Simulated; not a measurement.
Timings for C2H5FGe: LDA, CCSD(T) and more

C2H5FGe (SMILES C=[C](F)[GeH3]) has 9 atoms, and is taken here as neutral and with spin multiplicity 1. A run at the CCSD(T)/def2-TZVPP level (211 basis functions) needed 98 s, on 4 threads of an Arm Neoverse V1. Every run below took under five minutes.

Neighbour distances include: Ge–C 1.95 Å, C–F 1.35 Å, C–C 1.32 Å, Ge–H 1.53 Å. Single points, computed with an electronic-structure code. Hardware for each run: 4 threads of an Arm Neoverse V1.

Method      Basis                       Energy (hartree)  Correlation energy (hartree)  HOMO–LUMO gap (eV)  Dipole (D)  Wall time  Notes
LDA         def2-TZVPP (211 functions)  −2251.55313       –                             5.29                –           0.95 s
revPBE-D4   def2-TZVPP (211 functions)  −2255.89812       –                             5.36                –           1.6 s
B97M-V      def2-TZVPP (211 functions)  −2255.67755       –                             5.84                –           7.5 s
r²SCAN-D4   def2-TZVPP (211 functions)  −2255.99908       –                             5.77                1.22        4.0 s      also forces
HSE06-D4    def2-TZVPP (211 functions)  −2255.63626       –                             6.76                –           2.4 s
PBE0-D4     def2-TZVPP (211 functions)  −2255.64501       –                             7.54                –           2.2 s
r²SCAN0-D4  def2-TZVPP (211 functions)  −2255.95696       –                             7.81                –           4.1 s
B2PLYP      def2-TZVPP (211 functions)  −2255.60108       –                             –                   –           4.0 s      12 frozen orbitals
MP2         def2-QZVPP (410 functions)  −2254.67455       −1.14021                      –                   –           16 s       12 frozen orbitals
RPA@PBE     def2-TZVPP (211 functions)  −2254.75237       −1.33201                      –                   –           4.1 s      12 frozen orbitals
CCSD(T)     def2-TZVPP (211 functions)  −2254.37651       −0.89222                      –                   –           98 s       12 frozen orbitals

On like hardware and at like settings, B2PLYP/def2-TZVPP took about 2.5 times as long as revPBE-D4/def2-TZVPP, RPA@PBE/def2-TZVPP about 2.5 times and CCSD(T)/def2-TZVPP about 61 times. No ratio to revPBE-D4/def2-TZVPP is drawn for r²SCAN-D4/def2-TZVPP or MP2/def2-QZVPP, since the runs differ in settings.

The CCSD(T)/def2-TZVPP run was launched with:
    dft run in.yaml --threads 4 --pin off --events-out ev --progress --plain --max-ram 10444MiB

Each time is the wall time of a single run on a host shared with other jobs, which makes it rough. The program was a development build of December 2026, and later builds may differ in speed. Unless noted, its times include a search for a lower state from other starts. The results hold for the settings shown, and need not be converged.
